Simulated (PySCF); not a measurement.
# How long does PBE0 take for H2ClF3?

H2ClF3 (SMILES F.F.FCl) has 6 atoms, and is taken here as neutral and with spin multiplicity 1. An NMR calculation at the PBE0/pcSseg-2 level (179 basis functions) needed 15 s in PySCF, on 1 thread of an Arm Neoverse V1. Every run below took under a minute.

Neighbour distances: Cl–F 1.66 Å, F–H 0.93 Å. No bond of normal length joins ClF, HF and HF, which come within 1.74 Å. TDDFT calculation with polarisability, run with PySCF 2.14.0 (with in-house routines). Settings: def2-SVPD (112 functions); density fitting. CAM-B3LYP (6 singlets and 2 triplets) took 8.9 s on 1 thread of an Arm Neoverse V1. Result: lowest singlet excitation 3.74 eV, HOMO–LUMO gap 8.72 eV.

The geometry is the same as above. NMR calculation with field gradients, run with PySCF 2.14.0 (with in-house routines). Settings: pcSseg-2 (179 functions); density fitting. PBE0 took 15 s on 1 thread of an Arm Neoverse V1. Result: mean H shielding 26.27 ppm, HOMO–LUMO gap 6.06 eV.

Each time is the wall time of a single run on a host shared with other jobs, which makes it rough. Results belong to these settings; their convergence is not shown here.
